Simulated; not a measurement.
# The cost of calculations on C3H5AlClF

C3H5AlClF (SMILES C[C]([AlH2])=C(F)Cl) has 11 atoms, and is taken here as neutral and with spin multiplicity 1. A geometry optimisation at the B3LYP-D4/def2-SVP level (117 basis functions) took 68 s, on 1 thread of an Intel Xeon at 2.5 GHz (Skylake/Cascade Lake).

Neighbour distances at the start include: C–Cl 1.74 Å, Al–C 1.96 Å, C–F 1.34 Å, C–C 1.35 to 1.51 Å. Geometry optimisations, run with an electronic-structure code. Settings: def2-SVP (117 functions).
- LDA: 38 s on 1 thread of an Arm Neoverse N1; energy −915.10334 hartree, dipole 1.10 D
- B3LYP-D4: 68 s on 1 thread of an Intel Xeon at 2.5 GHz (Skylake/Cascade Lake); energy −919.42850 hartree, dipole 1.14 D

No cost ratio is given, since the runs differ in hardware.

The B3LYP-D4 run was launched with `dft run input.yaml --threads 1 --pin off --max-ram 2560MiB --backend cpu --events-out ev --progress --plain --runs-dir out`.

Each time is the wall time of a single run on a host shared with other jobs, which makes it rough. The times of the program are those of a development build of December 2026. Unless noted, its times include a search for a lower state from other starts. The results hold for the settings shown, and need not be converged.
